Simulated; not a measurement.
What HF and r²SCAN cost for GeSbH2OF

GeSbH2OF (SMILES [H+].[OH][Sb]=[Ge-][F]) has 6 atoms, and is taken here as neutral and with spin multiplicity 1. A run at the r²SCAN-D4/def2-SVP level (96 basis functions) took 2.6 s, on 1 thread of an Intel Xeon Platinum 8259CL (Cascade Lake). Every run below took under ten seconds.

Neighbour distances: Ge–Sb 2.73 Å, Sb–O 1.96 Å, Ge–F 1.81 Å, O–H 0.96 Å. No bond of normal length joins GeSbHOF and H, which come within 2.01 Å. Single points, computed with an electronic-structure code. Each one ran with 1 thread of an Intel Xeon Platinum 8259CL (Cascade Lake).

Method     Basis                    Energy (hartree)  HOMO–LUMO gap (eV)  Wall time  Notes
r²SCAN-D4  def2-SVP (96 functions)  −2493.13053       1.75                2.6 s      no search from other starts; core potential
HF         STO-3G (57 functions)    −8476.04249       –                   1.2 s

No ratio is drawn from the two times, since the runs differ in settings.

The r²SCAN-D4/def2-SVP run was launched with:
    dft run input.yaml --threads 1 --pin off --max-ram 2610MiB --events-out events.jsonl --progress --plain --runs-dir runs

Times are wall-clock times, each measured once on a host shared with other jobs, which makes it rough. The times of the program are those of a development build of December 2026. Unless noted, its times include a search for a lower state from other starts. The results hold for the settings shown, and need not be converged.
